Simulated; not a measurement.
# The cost of calculations on Lu3Sn2F

The system is a crystal of composition Lu3Sn2F. A run at the r²SCAN level (6 atoms, 8×8×4 k mesh) needed 6.5 min, on 1 thread of an Arm Neoverse V2.

Cell: 6 atoms, space group C2/m, edges of 3.637, 3.637 and 12.186 Å, angles of 94.4°, 94.4° and 81.3°, 26.42 Å³ per atom. Single points with forces, stress, bands on a path, DOS, Bader charges, populations and fields on a grid, run with an electronic-structure code. Settings: an 8×8×4 k mesh; no spin polarisation. Each one ran with 1 thread of an Arm Neoverse V2.

| Method | Basis | Gap (eV) | Pressure (GPa) | Largest force (eV/Å) | Wall time |
| --- | --- | --- | --- | --- | --- |
| PBE | PAW, 420 eV | none | 0.0 | 0.002 | 4.1 min |
| r²SCAN | PAW, 500 eV | none | −1.3 | 0.082 | 6.5 min |

No ratio is drawn from the two times, since the runs differ in settings.

The r²SCAN run was launched with `dft run input.yaml --threads 1 --pin off --max-ram 2560MiB --backend cpu --events-out ev --progress --plain --runs-dir out`.

Times are wall-clock times, each measured once on a host shared with other jobs, which makes it rough. The program was a development build of December 2026, and later builds may differ in speed. The results hold for the settings shown, and need not be converged.
